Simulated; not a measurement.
# What PBE and PBE0 cost for In7As7H20

In7As7H20 has 34 atoms, and is taken here with a charge of −1 and with spin multiplicity 2. A run at the PBE0-D4/def2-SVP level (506 basis functions) needed 13 s, on one NVIDIA H100 GPU and 2 threads of an AMD EPYC 7R13 (Zen 3). Every run below took under a minute.

Neighbour distances: In–As 2.63 to 2.76 Å, In–H 1.74 to 1.75 Å, As–H 1.53 Å. Single points, run with an electronic-structure code. Settings: def2-SVP (506 functions); unrestricted; no search from other starts; density fitting; core potential. Each run used one NVIDIA H100 GPU and 2 threads of an AMD EPYC 7R13 (Zen 3).

| Method | Energy (hartree) | Wall time | Notes |
| --- | --- | --- | --- |
| PBE-D4 | −16990.10113 | 9.0 s | started from an earlier run |
| PBE0-D4 | −16990.58437 | 13 s |  |

No ratio is drawn from the two times, since the runs differ in settings. The highest filled level lies above zero in at least one run, where the extra charge is then held only by the finite basis.

The PBE0-D4 run was launched with `dft run in.yaml --threads 2 --pin off --events-out ev --progress --plain --max-ram 32768MiB --backend cuda --devices 0, --max-vram 18GiB`.

Each time is the wall time of a single run on a host shared with other jobs, which makes it rough. Other jobs may have used the GPU too. The program was a development build of December 2026, and later builds may differ in speed. The results hold for the settings shown, and need not be converged.
